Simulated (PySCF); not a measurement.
# C6H6NS: results and run times by method

C6H6NS (SMILES [S-]Cc1ccncc1) has 14 atoms, and is taken here with a charge of −1 and with spin multiplicity 1. An NMR calculation at the PBE0/pcSseg-1 level (173 basis functions) finished in 22 s in PySCF, on 1 thread of an AMD EPYC 7B13 (Zen 3). Every run below took under five minutes.

Neighbour distances: C–S 1.82 Å, C–N 1.33 Å, C–C 1.38 to 1.47 Å, C–H 1.08 to 1.10 Å. NMR calculations, run with PySCF 2.14.0 (with in-house routines). Settings: density fitting.
- BP86 (6-31++G**, 184 functions): 40 s on 1 thread of an Arm Neoverse V1; mean C shielding 78.5 ppm, mean H shielding 25.54 ppm, HOMO–LUMO gap 2.07 eV
- PBE (6-311+G(2d,p), 260 functions): 60 s on 1 thread of an AMD EPYC 7B13 (Zen 3); mean C shielding 61.3 ppm, mean H shielding 25.50 ppm, HOMO–LUMO gap 2.06 eV
- PBE0 (pcSseg-1, 173 functions; also field gradients and a triplet excitation): 22 s on 1 thread of an AMD EPYC 7B13 (Zen 3); mean C shielding 60.2 ppm, mean H shielding 25.63 ppm, HOMO–LUMO gap 3.71 eV

No ratio to PBE/6-311+G(2d,p) is drawn for PBE0/pcSseg-1, since the runs differ in settings.

Times are wall-clock times, each measured once on a host shared with other jobs, which makes it rough. Results belong to these settings; their convergence is not shown here.
